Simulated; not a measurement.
# The cost of calculations on SiPH2O2

SiPH2O2 (SMILES O=PO[SiH2]) has 6 atoms, and is taken here as neutral and with spin multiplicity 2. A run at the r²SCAN-D4/def2-SVP level (74 basis functions) needed 7.5 s, on 1 thread of an AMD EPYC (Zen 3). Every run below took under ten seconds.

Neighbour distances: P–O 1.46 to 1.70 Å, Si–O 1.58 Å, Si–H 1.44 Å. Single points, run with an electronic-structure code. Settings: unrestricted. Each run used 1 thread of an AMD EPYC (Zen 3).

| Method | Basis | Energy (hartree) | Wall time | Notes |
| --- | --- | --- | --- | --- |
| r²SCAN-D4 | def2-SVP (74 functions) | −782.04523 | 7.5 s | no search from other starts |
| HF | STO-3G (30 functions) | −771.26229 | 3.9 s |  |

No cost ratio is given, since the runs differ in settings. ⟨S²⟩ of the unrestricted determinant reaches 1.20, against 0.75 for a pure spin state.

The r²SCAN-D4/def2-SVP run was launched with `dft run input.yaml --threads 1 --pin off --max-ram 2610MiB --events-out events.jsonl --progress --plain --runs-dir runs`.

Each time is the wall time of a single run on a shared host, where other jobs can slow it. The times of the program are those of a development build of December 2026. Unless noted, its times include a search for a lower state from other starts. Results belong to these settings; their convergence is not shown here.
